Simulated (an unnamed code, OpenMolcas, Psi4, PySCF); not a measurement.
# The cost of calculations on CH4FSi

CH4FSi (SMILES [CH2][SiH2]F) has 7 atoms, and is taken here as neutral and with spin multiplicity 2. A run at the CCSD(T)/def2-TZVP level (123 basis functions) needed 54 s in the unnamed code, on 1 thread of an Arm Neoverse V1.

Neighbour distances: Si–F 1.63 Å, Si–C 1.84 Å, Si–H 1.49 Å, C–H 1.10 Å. Single points, computed with the unnamed code. Settings: def2-TZVP (123 functions); unrestricted. Each run used 1 thread of an Arm Neoverse V1.

| Method | Energy (hartree) | Correlation energy (hartree) | Wall time | Notes |
| --- | --- | --- | --- | --- |
| PBE | −429.60788 | – | 3.6 s |  |
| SVWN5 | −427.72355 | – | 1.7 s |  |
| r²SCAN | −429.82741 | – | 7.5 s |  |
| HF | −428.66584 | – | 1.5 s |  |
| B3LYP | −429.94546 | – | 3.9 s |  |
| PBE0-D4 | −429.64993 | – | 4.2 s |  |
| ωB97M-V | −429.84147 | – | 15 s |  |
| B2PLYP | −429.70238 | – | 6.3 s | 7 frozen orbitals |
| MP2 | −429.17021 | −0.50437 | 2.1 s | 7 frozen orbitals |
| RPA@PBE | −429.47812 | −0.85247 | 5.4 s | 7 frozen orbitals |
| CCSD(T) | −429.22081 | −0.55497 | 54 s | 7 frozen orbitals |

No ratio to PBE is drawn for the higher levels, because of different settings or searches for a lower state. MP2 gives 91 % of the correlation energy of CCSD(T).

Another geometry was used too. Neighbour distances: Si–F 1.60 Å, Si–C 1.83 Å, Si–H 1.49 Å, C–H 1.09 Å. Single points, computed with PySCF 2.14.0. Settings: 6-311+G** (98 functions); unrestricted. Hardware for each run: 1 thread of an Arm Neoverse V2.

| Method | Energy (hartree) | Correlation energy (hartree) | Dipole (D) | Notes |
| --- | --- | --- | --- | --- |
| PBE | −429.58077 | – | 1.78 |  |
| r²SCAN | −429.79893 | – | 1.84 |  |
| PBE0 | −429.61899 | – | 1.90 |  |
| CCSD(T) | −429.11013 | −0.47554 | – | 7 frozen orbitals |

The geometry is the same as just above. Single points, run with OpenMolcas 26.06. Settings: 6-311+G** (98 functions); unrestricted. Hardware for each run: 1 thread of an Intel Xeon Platinum 8259CL (Cascade Lake).

| Method | Energy (hartree) | Dipole (D) | Notes |
| --- | --- | --- | --- |
| PBE | −429.58077 | 1.78 | also forces |
| r²SCAN | −429.79895 | 1.84 |  |
| HF | −428.63458 | 2.05 | also forces |
| PBE0 | −429.61899 | 1.90 | also forces |

On like hardware and at like settings, PBE0 took about as long as PBE. No ratio to PBE is drawn for r²SCAN, since the runs differ in settings.

The geometry is the same as just above. Single points, run with Psi4 1.11. Settings: unrestricted.

| Method | Basis | Energy (hartree) | Correlation energy (hartree) | Dipole (D) | Notes |
| --- | --- | --- | --- | --- | --- |
| PBE | 3-21G (39 functions) | −427.20758 | – | 1.58 | also forces |
| r²SCAN | 6-311G** (86 functions) | −430.45372 | – | 1.75 | sfX2C; density fitting |
| PBE0 | def2-SVP (66 functions) | −429.36827 | – | 1.67 |  |
| MP2 | def2-TZVP (123 functions) | −429.17073 | −0.50301 | – | 7 frozen orbitals; density fitting; density fitting for correlation |
| CCSD(T) | 6-31+G* (66 functions) | −428.97573 | −0.39961 | – | 7 frozen orbitals |

No ratio to PBE/3-21G is drawn for the higher levels, since the runs differ in hardware or settings.

The CCSD(T)/def2-TZVP run was launched with `dft run run.yaml --threads 1 --pin off --max-ram 3480MiB --events-out events.jsonl --progress --plain --runs-dir runs`.

Times are wall-clock times, each measured once on a shared host, where other jobs can slow it. The unnamed code was a development build of December 2026, and later builds may differ in speed. Unless noted, its times include a search for a lower state from other starts. Results belong to these settings; their convergence is not shown here.
